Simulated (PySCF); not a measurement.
# What KT3 and PBE0 cost for C5H9NOSi

C5H9NOSi (SMILES C#C[Si]1(O)CCCN1) has 17 atoms, and is taken here as neutral and with spin multiplicity 1. An NMR calculation at the PBE0/def2-SVPD level (239 basis functions) needed 35 s in PySCF, on 1 thread of an Intel Xeon Platinum 8488C (Sapphire Rapids). Every run below took under a minute.

Neighbour distances include: Si–O 1.63 Å, Si–N 1.72 Å, Si–C 1.85 to 1.90 Å, C–N 1.45 Å. NMR calculations, run with PySCF 2.14.0 (with in-house routines). Settings: density fitting. Each run used 1 thread of an Intel Xeon Platinum 8488C (Sapphire Rapids).
- KT3 (6-31G*, 134 functions; continuum solvent, chloroform): 15 s; mean C shielding 147.0 ppm, mean H shielding 30.66 ppm, HOMO–LUMO gap 4.95 eV
- revPBE (pcSseg-1, 188 functions; also field gradients and a triplet excitation): 47 s; mean C shielding 128.0 ppm, mean H shielding 30.00 ppm, HOMO–LUMO gap 4.94 eV
- PBE0 (def2-SVPD, 239 functions): 35 s; mean C shielding 144.2 ppm, mean H shielding 30.13 ppm, HOMO–LUMO gap 7.08 eV

No ratio to KT3/6-31G* is drawn for PBE0/def2-SVPD, since the runs differ in settings.

Each time is the wall time of a single run on a shared host, where other jobs can slow it. The results hold for the settings shown, and need not be converged.
